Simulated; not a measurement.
# Timings for ZnBH2F: r²SCAN50 and PBE-QIDH

ZnBH2F (SMILES [BH2][Zn][F]) has 5 atoms, and is taken here as neutral and with spin multiplicity 3, which need not be its ground state. A run at the PBE-QIDH/pcseg-2 level (144 basis functions) needed 13 s, on 2 threads of an Arm Neoverse V2.

Neighbour distances: Zn–F 1.76 Å, Zn–B 2.03 Å, B–H 1.20 Å. Single points, computed with an electronic-structure code. Settings: unrestricted. Each one ran with 2 threads of an Arm Neoverse V2.

| Method | Basis | Energy (hartree) | Wall time | Notes |
| --- | --- | --- | --- | --- |
| r²SCAN50-D4 | ANO-RCC-VTZP (147 functions) | −1921.64715 | 12 s |  |
| PBE-QIDH | pcseg-2 (144 functions) | −1904.66019 | 13 s | 7 frozen orbitals; also forces |

No cost ratio is given, since the runs differ in settings.

The PBE-QIDH/pcseg-2 run was launched with `dft run in.yaml --threads 2 --pin off --events-out ev --progress --plain --max-ram 4352MiB`.

Times are wall-clock times, each measured once on a host shared with other jobs, which makes it rough. The times of the program are those of a development build of December 2026. Unless noted, its times include a search for a lower state from other starts. Results belong to these settings; their convergence is not shown here.
